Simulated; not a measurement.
The cost of calculations on C4H8F2O

C4H8F2O (SMILES COCC(F)CF) has 15 atoms, and is taken here as neutral and with spin multiplicity 1. A run at the CCSD(T)/def2-SVP level (138 basis functions) took 72 s, on 4 threads of an AMD EPYC 7571. Every run below took under five minutes.

Neighbour distances: C–F 1.38 to 1.39 Å, C–O 1.40 to 1.41 Å, C–C 1.50 to 1.52 Å, C–H 1.09 to 1.10 Å. Single points, run with an electronic-structure code. Each run used 4 threads of an AMD EPYC 7571.

Method     Basis                       Energy (hartree)  Correlation energy (hartree)  HOMO–LUMO gap (eV)  Dipole (D)  Wall time  Notes
LDA        def2-TZVPP (329 functions)  −429.02895        –                             6.37                –           4.2 s
BLYP-D4    def2-TZVPP (329 functions)  −432.21354        –                             6.38                –           7.5 s
B97M-V     def2-TZVPP (329 functions)  −432.21184        –                             7.12                –           29 s
r²SCAN-D4  def2-TZVPP (329 functions)  −432.09112        –                             7.43                2.12        15 s       also forces
HSE06-D4   def2-TZVPP (329 functions)  −431.83021        –                             8.13                –           13 s
PBE0-D4    def2-TZVPP (329 functions)  −431.85170        –                             8.91                –           12 s
ωB97X-V    def2-TZVPP (329 functions)  −432.17303        –                             13.28               –           26 s
PBE-QIDH   def2-TZVPP (329 functions)  −431.78764        –                             –                   –           25 s       7 frozen orbitals
MP2        def2-TZVPP (329 functions)  −431.43985        −1.41552                      –                   –           18 s       7 frozen orbitals
RPA@PBE    def2-TZVPP (329 functions)  −432.18357        −2.23923                      –                   –           25 s       7 frozen orbitals
CCSD(T)    def2-SVP (138 functions)    −430.70376        −1.19521                      –                   –           72 s       7 frozen orbitals

At the same numerical settings on the same kind of machine, PBE-QIDH/def2-TZVPP took about 5.9 times as long as LDA/def2-TZVPP, MP2/def2-TZVPP about 4.2 times and RPA@PBE/def2-TZVPP about 6.0 times. No ratio to LDA/def2-TZVPP is drawn for r²SCAN-D4/def2-TZVPP or CCSD(T)/def2-SVP, since the runs differ in settings.

The CCSD(T)/def2-SVP run was launched with:
    dft run in.yaml --threads 4 --pin off --events-out ev --progress --plain --max-ram 11315MiB

Times are wall-clock times, each measured once on a host shared with other jobs, which makes it rough. The program was a development build of December 2026, and later builds may differ in speed. Unless noted, its times include a search for a lower state from other starts. The results hold for the settings shown, and need not be converged.
